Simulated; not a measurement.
# Timings for C3H7LiO: HF and r²SCAN

C3H7LiO has 12 atoms, and is taken here as neutral and with spin multiplicity 1. A run at the r²SCAN-D4/def2-SVP level (100 basis functions) took 1.1 s, on 2 threads of an Intel Xeon Platinum 8488C (Sapphire Rapids).

Neighbour distances include: C–O 1.37 Å, C–C 1.32 to 1.49 Å, Li–O 1.84 Å, Li–C 2.50 Å. Single points, computed with an electronic-structure code. Each run used 2 threads of an Intel Xeon Platinum 8488C (Sapphire Rapids).

| Method | Basis | Energy (hartree) | Wall time | Notes |
| --- | --- | --- | --- | --- |
| r²SCAN-D4 | def2-SVP (100 functions) | −200.94298 | 1.1 s | no search from other starts |
| HF | STO-3G (32 functions) | −197.42986 | 0.14 s |  |

No ratio is drawn from the two times, since the runs differ in settings.

The r²SCAN-D4/def2-SVP run was launched with `dft run input.yaml --threads 2 --pin off --max-ram 4350MiB --events-out events.jsonl --progress --plain --runs-dir runs`.

Times are wall-clock times, each measured once on a host shared with other jobs, which makes it rough. The times of the program are those of a development build of December 2026. Unless noted, its times include a search for a lower state from other starts. Results belong to these settings; their convergence is not shown here.
